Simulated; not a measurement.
Timings for C3H5BrCl2: r²SCAN, CCSD(T) and more

C3H5BrCl2 (SMILES ClC(Cl)CCBr) has 11 atoms, and is taken here as neutral and with spin multiplicity 1. A run at the CCSD(T)/def2-SVP level (135 basis functions) needed 24 s, on 4 threads of an Arm Neoverse V1.

Neighbour distances: C–Br 1.97 Å, C–Cl 1.80 Å, C–C 1.52 to 1.53 Å, C–H 1.10 Å. Single points, run with an electronic-structure code. Hardware for each run: 4 threads of an Arm Neoverse V1.

Method   Basis                       Energy (hartree)  Correlation energy (hartree)  Wall time  Notes
MP2      def2-TZVPP (295 functions)  −3609.16857       −1.17285                      8.1 s      22 frozen orbitals
CCSD(T)  def2-SVP (135 functions)    −3608.23963       −1.00738                      24 s       22 frozen orbitals

No ratio is drawn from the two times, since the runs differ in settings.

Another geometry was used too. Neighbour distances: C–Br 1.95 Å, C–Cl 1.78 Å, C–C 1.52 Å, C–H 1.09 Å. Single point, computed with an electronic-structure code. Settings: def2-SVP (135 functions); no search from other starts. r²SCAN-D4 took 1.9 s on 4 threads of an Arm Neoverse V1. Result: energy −3611.06454 hartree.

The CCSD(T)/def2-SVP run was launched with:
    dft run input.yaml --threads 4 --pin off --max-ram 7830MiB --events-out events.jsonl --progress --plain --runs-dir runs

Times are wall-clock times, each measured once on a host shared with other jobs, which makes it rough. The times of the program are those of a development build of December 2026. Unless noted, its times include a search for a lower state from other starts. The results hold for the settings shown, and need not be converged.
